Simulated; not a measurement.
# What PBE and B2PLYP cost for C8H10O

C8H10O (SMILES COc1ccc(C)cc1) has 19 atoms, and is taken here as neutral and with spin multiplicity 1. A run at the B2PLYP/def2-TZVPP level took 27 s, on 8 threads of an Intel Xeon at 2.5 GHz (Skylake/Cascade Lake). Every run below took under a minute.

Neighbour distances: C–O 1.35 to 1.40 Å, C–C 1.38 to 1.50 Å, C–H 1.08 to 1.10 Å. Single points, run with an electronic-structure code. Settings: def2-TZVPP. Each one ran with 8 threads of an Intel Xeon at 2.5 GHz (Skylake/Cascade Lake).

| Method | Energy (hartree) | Wall time | Notes |
| --- | --- | --- | --- |
| LDA | −382.81417 | 5.0 s |  |
| PBE-D4 | −385.75559 | 8.0 s |  |
| r²SCAN-D4 | −386.01515 | 13 s |  |
| B3LYP-D4 | −386.27119 | 11 s |  |
| PBE0-D4 | −385.79004 | 10 s |  |
| ωB97M-V | −386.06905 | 24 s |  |
| B2PLYP | −385.90021 | 27 s | 9 frozen orbitals |

With matching settings and hardware, r²SCAN-D4 took about 1.6 times as long as PBE-D4, ωB97M-V about 3.0 times and B2PLYP about 3.3 times.

The B2PLYP run was launched with `dft run input.yaml --threads 8 --pin off --max-ram 22528MiB --backend cpu --events-out ev --progress --plain --runs-dir out`.

Times are wall-clock times, each measured once on a shared host, where other jobs can slow it. The program was a development build of December 2026, and later builds may differ in speed. Unless noted, its times include a search for a lower state from other starts. The results hold for the settings shown, and need not be converged.
